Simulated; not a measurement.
Timings for TiHCl2: PBE, CCSDT(Q) and more

TiHCl2 has 4 atoms, and is taken here as neutral and with spin multiplicity 2. A run at the CCSDT(Q)/def2-SVP level (72 basis functions) finished in 39 s, on one NVIDIA H100 GPU and 2 threads of an AMD EPYC 7R13 (Zen 3). Every run below took under five minutes.

Neighbour distances: Ti–Cl 2.20 Å, Ti–H 1.72 Å. Single points, run with an electronic-structure code. Settings: def2-SVP (72 functions); unrestricted.

Method     Energy (hartree)  Correlation energy (hartree)  Dipole (D)  Wall time  Hardware                                            Notes
PBE        −1769.55864       –                             –           15 s       1 thread, AMD EPYC 7R13 (Zen 3)
r²SCAN     −1770.08194       –                             0.08        39 s       1 thread, AMD EPYC 7R13 (Zen 3)                     also forces
HF         −1767.72489       –                             –           7.5 s      1 thread, AMD EPYC 7R13 (Zen 3)
B3LYP      −1770.20761       –                             –           13 s       1 thread, AMD EPYC 7R13 (Zen 3)
CAM-B3LYP  −1770.21227       –                             –           9.5 s      1 thread, AMD EPYC 7R13 (Zen 3)
ωB97M-V    −1770.05525       –                             0.26        36 s       1 thread, AMD EPYC 7R13 (Zen 3)                     also forces
B2PLYP     −1769.60515       –                             –           12 s       1 thread, AMD EPYC 7R13 (Zen 3)                     19 frozen orbitals
RPA@PBE    −1768.28297       −0.63178                      –           23 s       1 thread, AMD EPYC 7R13 (Zen 3)                     19 frozen orbitals
CCSD(T)    −1768.11481       −0.38992                      –           91 s       1 thread, AMD EPYC 7R13 (Zen 3)                     19 frozen orbitals; also forces
CCSDT(Q)   −1768.11777       −0.39288                      –           39 s       1 × NVIDIA H100 + 2 threads, AMD EPYC 7R13 (Zen 3)  19 frozen orbitals

No ratio to PBE is drawn for the higher levels, because of different hardware or settings or searches for a lower state. CCSDT(Q) lies 2.96 millihartree below CCSD(T).

The CCSDT(Q) run was launched with:
    dft run in.yaml --threads 2 --pin off --events-out ev --progress --plain --max-ram 24576MiB --backend cuda --devices 0, --max-vram 18GiB

Each time is the wall time of a single run on a host shared with other jobs, which makes it rough. Other jobs may have used the GPU too. The times of the program are those of a development build of December 2026. Unless noted, its times include a search for a lower state from other starts. Results belong to these settings; their convergence is not shown here.
